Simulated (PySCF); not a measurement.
How long does PBE0 take for C6H13GeN?

C6H13GeN (SMILES C=[N][GeH]1[CH2]CCC[CH2]1) has 21 atoms, and is taken here as neutral and with spin multiplicity 1. An NMR calculation at the PBE0/pcSseg-1 level (225 basis functions) needed 45 s in PySCF, on 1 thread of an Arm Neoverse V1. Every run below took under five minutes.

Neighbour distances include: Ge–N 1.87 Å, Ge–C 1.95 Å, C–N 1.26 Å, C–C 1.53 Å. NMR calculations, run with PySCF 2.14.0 (with in-house routines). Settings: pcSseg-1 (225 functions); density fitting. Each run used 1 thread of an Arm Neoverse V1.

Method  Mean C shielding (ppm)  Mean H shielding (ppm)  HOMO–LUMO gap (eV)  Wall time  Notes
KT2     134.6                   28.27                   4.02                62 s
PBE0    135.6                   28.44                   6.39                45 s       continuum solvent, chloroform

No ratio is drawn from the two times, since the runs differ in settings.

Times are wall-clock times, each measured once on a host shared with other jobs, which makes it rough. The results hold for the settings shown, and need not be converged.
